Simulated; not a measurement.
# How long does CCSD(T) take for BN2H2ClF?

BN2H2ClF (SMILES N[N]B(F)Cl) has 7 atoms, and is taken here as neutral and with spin multiplicity 2. A run at the CCSD(T)/def2-SVP level (84 basis functions) finished in 11 s, on 2 threads of an Arm Neoverse V2. Every run below took under a minute.

Neighbour distances include: B–Cl 1.79 Å, B–F 1.32 Å, N–N 1.30 Å, B–N 1.42 Å. Single points, run with an electronic-structure code. Settings: unrestricted. Each one ran with 2 threads of an Arm Neoverse V2.

| Method | Basis | Energy (hartree) | Correlation energy (hartree) | Wall time | Notes |
| --- | --- | --- | --- | --- | --- |
| MP2 | def2-TZVPP (194 functions) | −694.79592 | −0.92134 | 3.6 s | 9 frozen orbitals |
| CCSD(T) | def2-SVP (84 functions) | −694.19693 | −0.76158 | 11 s | 9 frozen orbitals |

No cost ratio is given, since the runs differ in settings.

Another geometry was used too. Neighbour distances include: B–Cl 1.77 Å, B–F 1.33 Å, N–N 1.30 Å, B–N 1.38 Å. Single point, run with an electronic-structure code. Settings: def2-SVP (84 functions); unrestricted; no search from other starts. r²SCAN-D4 took 2.1 s on 2 threads of an Arm Neoverse V2. Result: energy −695.19992 hartree.

The CCSD(T)/def2-SVP run was launched with `dft run input.yaml --threads 2 --pin off --max-ram 4350MiB --events-out events.jsonl --progress --plain --runs-dir runs`.

Each time is the wall time of a single run on a host shared with other jobs, which makes it rough. The program was a development build of December 2026, and later builds may differ in speed. Unless noted, its times include a search for a lower state from other starts. Results belong to these settings; their convergence is not shown here.
